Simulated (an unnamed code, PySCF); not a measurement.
# Timings for CH9BNP: r²SCAN and more

CH9BNP (SMILES BNC.P) has 13 atoms, and is taken here as neutral and with spin multiplicity 1.

Neighbour distances include: C–N 1.44 Å, B–N 1.38 Å, P–H 1.39 Å, N–H 1.01 Å. No bond of normal length joins CH6BN and PH3, which come within 2.60 Å. Single points, run with the unnamed code. Each one ran with 2 threads of an Intel Xeon at 2.7 GHz.
- r²SCAN-D4 (def2-SVP, 105 functions; no search from other starts): 2.3 s; energy −464.17054 hartree
- HF (STO-3G, 33 functions): 0.31 s; energy −457.67863 hartree

No ratio is drawn from the two times, since the runs differ in settings.

Another geometry was used too. Neighbour distances include: C–N 1.44 Å, B–N 1.36 Å, P–H 1.35 to 1.54 Å, N–H 1.02 Å. No bond of normal length joins CH6BN and PH3, which come within 2.95 Å. TDDFT calculation with polarisability, run with PySCF 2.14.0 (with in-house routines). Settings: def2-SVPD (156 functions); density fitting; PBE0 (5 singlets and 2 triplets). Result: lowest singlet excitation 6.70 eV, HOMO–LUMO gap 7.73 eV.

The r²SCAN-D4/def2-SVP run was launched with `dft run input.yaml --threads 2 --pin off --max-ram 4350MiB --events-out events.jsonl --progress --plain --runs-dir runs`.

Each time is the wall time of a single run on a shared host, where other jobs can slow it. The times of the unnamed code are those of a development build of December 2026. Unless noted, its times include a search for a lower state from other starts. Results belong to these settings; their convergence is not shown here.
